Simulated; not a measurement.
# The cost of calculations on C2H6AlBr

C2H6AlBr has 10 atoms, and is taken here as neutral and with spin multiplicity 3, which need not be its ground state. A run at the PBE0-D4/def2-TZVP level (183 basis functions) finished in 5.5 s, on 4 threads of an Intel Xeon Platinum 8488C (Sapphire Rapids).

Neighbour distances: Al–Br 2.28 Å, Al–C 1.95 Å, C–H 1.10 Å. Single points, computed with an electronic-structure code. Settings: def2-TZVP (183 functions); unrestricted; no search from other starts. Each one ran with 4 threads of an Intel Xeon Platinum 8488C (Sapphire Rapids).
- PBE-D4 (started from an earlier run): 2.7 s; energy −2895.71842 hartree
- r²SCAN-D4 (started from an earlier run): 4.9 s; energy −2896.25882 hartree
- PBE0-D4: 5.5 s; energy −2895.83272 hartree

No ratio to PBE-D4 is drawn for r²SCAN-D4 or PBE0-D4, because of different settings or a start from an earlier run.

The PBE0-D4 run was launched with `dft run in.yaml --threads 4 --pin off --events-out ev --progress --plain --max-ram 3916MiB`.

Times are wall-clock times, each measured once on a host shared with other jobs, which makes it rough. The times of the program are those of a development build of December 2026. The results hold for the settings shown, and need not be converged.
